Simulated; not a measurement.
# What PBE and HSE06 cost for In3GaN4

The system is a crystal of composition In3GaN4. A run at the HSE06 level (8 atoms, 6×6×2 k mesh) took 1.9 min, on 4 threads of an Intel Xeon Platinum 8175M (Skylake). Every run below took under five minutes.

Cell: 8 atoms, space group P3m1, edges of 3.455, 3.455 and 11.248 Å, angles of 90°, 90° and 120°, 14.54 Å³ per atom. Single points with forces, stress and bands on a path, computed with an electronic-structure code. Settings: no spin polarisation. Hardware for each run: 4 threads of an Intel Xeon Platinum 8175M (Skylake).

| Method | Basis | k mesh | Gap (eV) | Pressure (GPa) | Largest force (eV/Å) | Wall time | Notes |
| --- | --- | --- | --- | --- | --- | --- | --- |
| PBE | PAW, 420 eV | 12×12×2 | none | 4.3 | 0.149 | 9.1 s |  |
| r²SCAN | PAW, 500 eV | 12×12×2 | 0.28 | 0.0 | 0.003 | 14 s | also fields on a grid |
| HSE06 | PAW, 420 eV | 6×6×2 | 0.96 | −1.1 | 0.125 | 1.9 min |  |

No ratio to PBE is drawn for r²SCAN or HSE06, since the runs differ in settings.

Starting cell: 8 atoms, space group P3m1, edges of 3.490, 3.490 and 11.367 Å, angles of 90°, 90° and 120°, 14.99 Å³ per atom. Relaxation of cell and atoms, run with an electronic-structure code. Settings: plane waves to 500 eV with PAW; a 12×12×2 k mesh; no spin polarisation. r²SCAN took 51 s on 4 threads of an Intel Xeon Platinum 8175M (Skylake). Result: relaxed volume 14.54 Å³/atom, gap 0.28 eV.

The HSE06 run was launched with `dft run input.yaml --threads 4 --pin off --max-ram 6451MiB --backend cpu --events-out ev --progress --plain --runs-dir out`.

Times are wall-clock times, each measured once on a shared host, where other jobs can slow it. The program was a development build of December 2026, and later builds may differ in speed. Gaps are read on the k mesh, which can miss the band edges. Results belong to these settings; their convergence is not shown here.
